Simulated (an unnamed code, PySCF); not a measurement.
# The cost of calculations on C3H6OS2Si

C3H6OS2Si (SMILES O=CC1CS[SiH2]S1) has 13 atoms, and is taken here as neutral and with spin multiplicity 1. A run at the CCSD(T)/def2-SVP level (140 basis functions) needed 30 s in the unnamed code, on 2 threads of an Intel Xeon at 2.7 GHz.

Neighbour distances include: Si–S 2.15 to 2.16 Å, C–S 1.84 to 1.85 Å, C–O 1.20 Å, C–C 1.52 Å. Single points, computed with the unnamed code. Hardware for each run: 2 threads of an Intel Xeon at 2.7 GHz.
- MP2 (def2-TZVPP, 334 functions; 19 frozen orbitals): 19 s; energy −1277.28810 hartree, correlation energy −1.18679 hartree
- CCSD(T) (def2-SVP, 140 functions; 19 frozen orbitals): 30 s; energy −1276.53728 hartree, correlation energy −1.03848 hartree

No ratio is drawn from the two times, since the runs differ in settings.

Another geometry was used too. Neighbour distances include: Si–S 2.13 to 2.15 Å, C–S 1.83 to 1.84 Å, C–O 1.20 Å, C–C 1.51 Å. NMR calculation with field gradients, computed with PySCF 2.14.0 (with in-house routines). Settings: pcSseg-1 (170 functions); density fitting; PBE0. Result: mean C shielding 88.4 ppm, mean H shielding 26.67 ppm, HOMO–LUMO gap 5.87 eV.

Another geometry was used too. Neighbour distances include: Si–S 2.14 to 2.15 Å, C–S 1.83 to 1.84 Å, C–O 1.20 Å, C–C 1.50 to 1.51 Å. Single point, computed with the unnamed code. Settings: def2-SVP (140 functions); no search from other starts. r²SCAN-D4 took 3.6 s on 2 threads of an Intel Xeon at 2.7 GHz. Result: energy −1278.39751 hartree.

The CCSD(T)/def2-SVP run was launched with `dft run input.yaml --threads 2 --pin off --max-ram 5220MiB --events-out events.jsonl --progress --plain --runs-dir runs`.

Times are wall-clock times, each measured once on a host shared with other jobs, which makes it rough. The times of the unnamed code are those of a development build of December 2026. Unless noted, its times include a search for a lower state from other starts. Results belong to these settings; their convergence is not shown here.
